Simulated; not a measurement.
# Timings for Ti3SnO8: PBE, HSE06 and more

The system is a crystal of composition Ti3SnO8. A run at the HSE06 level (12 atoms, 4×4×2 k mesh) needed 85 s, on one NVIDIA H100 GPU and 2 threads of an AMD EPYC 7R13 (Zen 3). Every run below took under five minutes.

Cell: 12 atoms, space group Cm, edges of 5.625, 5.625 and 7.626 Å, angles of 109.5°, 109.5° and 39.7°, 12.02 Å³ per atom. Single points with forces, stress and bands on a path, computed with an electronic-structure code. Settings: no spin polarisation. Each one ran with one NVIDIA H100 GPU and 2 threads of an AMD EPYC 7R13 (Zen 3).

| Method | Basis | k mesh | Gap (eV) | Pressure (GPa) | Largest force (eV/Å) | Wall time | Notes |
| --- | --- | --- | --- | --- | --- | --- | --- |
| PBE | PAW, 420 eV | 8×8×4 | 2.44 | 5.3 | 0.210 | 13 s | also fields on a grid |
| r²SCAN | PAW, 500 eV | 8×8×4 | 2.82 | 0.0 | 0.002 | 23 s |  |
| HSE06 | PAW, 420 eV | 4×4×2 | 3.98 | −2.2 | 0.204 | 85 s |  |
| PBE0 | PAW, 420 eV | 4×4×2 | 4.74 | −2.3 | 0.206 | 65 s | also fields on a grid |

No ratio to PBE is drawn for r²SCAN, HSE06 or PBE0, since the runs differ in settings.

Starting cell: 12 atoms, space group Cm, edges of 5.697, 5.697 and 7.685 Å, angles of 109.3°, 109.3° and 39.5°, 12.38 Å³ per atom. Relaxation of cell and atoms, run with an electronic-structure code. Settings: plane waves to 500 eV with PAW; a 6×6×4 k mesh; no spin polarisation. r²SCAN took 36 s on one NVIDIA H100 GPU and 2 threads of an AMD EPYC 7R13 (Zen 3). Result: relaxed volume 12.02 Å³/atom, gap 2.82 eV.

Times are wall-clock times, each measured once on a host shared with other jobs, which makes it rough. Other jobs may have used the GPU too. The program was a development build of December 2026, and later builds may differ in speed. Gaps are read on the k mesh, which can miss the band edges. Results belong to these settings; their convergence is not shown here.
